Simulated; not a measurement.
# Timings for BeF3: PBE, CCSD(T) and more

BeF3 has 4 atoms, and is taken here with a charge of −1 and with spin multiplicity 5, which need not be its ground state. A run at the CCSD(T)/def2-TZVPPD level (142 basis functions) took 68 s, on 4 threads of an Arm Neoverse V1, building on an earlier run.

Neighbour distances: Be–F 1.64 Å. No bond of normal length joins BeF2 and F, which come within 1.91 Å. Single points, computed with an electronic-structure code. Settings: unrestricted; no search from other starts. Hardware for each run: 4 threads of an Arm Neoverse V1.

| Method | Basis | Energy (hartree) | Correlation energy (hartree) | Wall time | Notes |
| --- | --- | --- | --- | --- | --- |
| LDA | def2-TZVPD (142 functions) | −312.10222 | – | 0.85 s | started from an earlier run |
| PBE-D4 | def2-TZVPD (142 functions) | −313.91528 | – | 1.4 s | started from an earlier run |
| r²SCAN-D4 | def2-TZVPD (142 functions) | −314.08721 | – | 2.5 s | started from an earlier run |
| HF | STO-3G (20 functions) | −308.19277 | – | 0.10 s |  |
| LC-ωPBE | def2-TZVPD (142 functions) | −314.00408 | – | 1.9 s | started from an earlier run |
| PBE0-D4 | def2-TZVPD (142 functions) | −313.88993 | – | 1.6 s | started from an earlier run |
| ωB97M-V | def2-TZVPD (142 functions) | −314.09880 | – | 6.0 s | started from an earlier run |
| B2PLYP | def2-TZVPD (142 functions) | −314.02046 | – | 3.6 s | 3 frozen orbitals; started from an earlier run |
| MP2 | def2-TZVPD (142 functions) | −313.62134 | −0.74336 | 1.5 s | 3 frozen orbitals; started from an earlier run |
| RPA@PBE | def2-TZVPD (142 functions) | −314.10459 | −1.31905 | 2.4 s | 3 frozen orbitals; started from an earlier run |
| CCSD(T) | def2-TZVPPD (142 functions) | −313.69266 | −0.81468 | 68 s | 3 frozen orbitals; started from an earlier run |

No ratio to PBE-D4/def2-TZVPD is drawn for the higher levels, because of different settings or a start from an earlier run. The highest filled level lies above zero in at least one run, where the extra charge is then held only by the finite basis. The T1 diagnostic reaches 0.051, so coupled cluster is less dependable here than usual.

The CCSD(T)/def2-TZVPPD run was launched with `dft run in.yaml --threads 4 --pin off --events-out ev --progress --plain --max-ram 3916MiB`.

Times are wall-clock times, each measured once on a shared host, where other jobs can slow it. The program was a development build of December 2026, and later builds may differ in speed. Results belong to these settings; their convergence is not shown here.
